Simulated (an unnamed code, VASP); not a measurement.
# The cost of calculations on Cs5

The system is a slab of composition Cs5. A run at the HSE06-D3(BJ) level (5 atoms, 3×3×1 k mesh) took 74 s in the unnamed code, on 2 threads of an Arm Neoverse V2.

Cell: 5 atoms, edges of 5.566, 5.566 and 33.517 Å, angles of 90°, 90° and 120°. Single point with forces, run with the unnamed code. Settings: plane waves to 420 eV with PAW; a 3×3×1 k mesh; no spin polarisation. HSE06-D3(BJ) took 74 s on 2 threads of an Arm Neoverse V2. Result: no gap, largest force 0.089 eV/Å.

A busy host probably lengthened the run of HSE06-D3(BJ).

Another structure of this composition, at the start: 5 atoms, edges of 5.235, 8.549 and 24.871 Å, angles of 90°. Relaxation of the atoms, run with VASP 6.6.1. Settings: plane waves to 520 eV with PAW (Cs_sv); a 7×4×1 k mesh; no spin polarisation; PBEsol. Result: no gap.

The HSE06-D3(BJ) run was launched with `dft run input.yaml --threads 2 --pin off --max-ram 5120MiB --backend cpu --events-out ev --progress --plain --runs-dir out`.

Times are wall-clock times, each measured once on a shared host, where other jobs can slow it. The times of the unnamed code are those of a development build of December 2026. Results belong to these settings; their convergence is not shown here.
